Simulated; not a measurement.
# Timings for CaP: PBEsol and r²SCAN

The system is a crystal of composition CaP. A relaxation of cell and atoms at the r²SCAN+rVV10 level (4 atoms, 6×6×4 k mesh) needed 49 s, on 2 threads of an Intel Xeon at 2.7 GHz. Every run below took under a minute.

Starting cell: 4 atoms, space group P6_3/mmc, edges of 4.929, 4.929 and 5.654 Å, angles of 90°, 90° and 120°, 29.74 Å³ per atom. Relaxation of cell and atoms, run with an electronic-structure code. Settings: plane waves to 500 eV with PAW; a 6×6×4 k mesh; no spin polarisation. r²SCAN+rVV10 took 49 s on 2 threads of an Intel Xeon at 2.7 GHz. Result: relaxed volume 30.49 Å³/atom, no gap.

Starting cell: 4 atoms, space group P6_3mc, edges of 4.097, 4.097 and 6.655 Å, angles of 90°, 90° and 120°, 24.19 Å³ per atom. Relaxation of cell and atoms, run with an electronic-structure code. Settings: plane waves to 420 eV with PAW; a 6×6×4 k mesh; no spin polarisation. PBEsol took 38 s on 2 threads of an Intel Xeon at 2.7 GHz. Result: relaxed volume 29.74 Å³/atom, no gap.

The r²SCAN+rVV10 run was launched with `dft run input.yaml --threads 2 --pin off --max-ram 2211MiB --backend cpu --events-out ev --progress --plain --runs-dir out`.

Times are wall-clock times, each measured once on a host shared with other jobs, which makes it rough. The times of the program are those of a development build of December 2026. The results hold for the settings shown, and need not be converged.
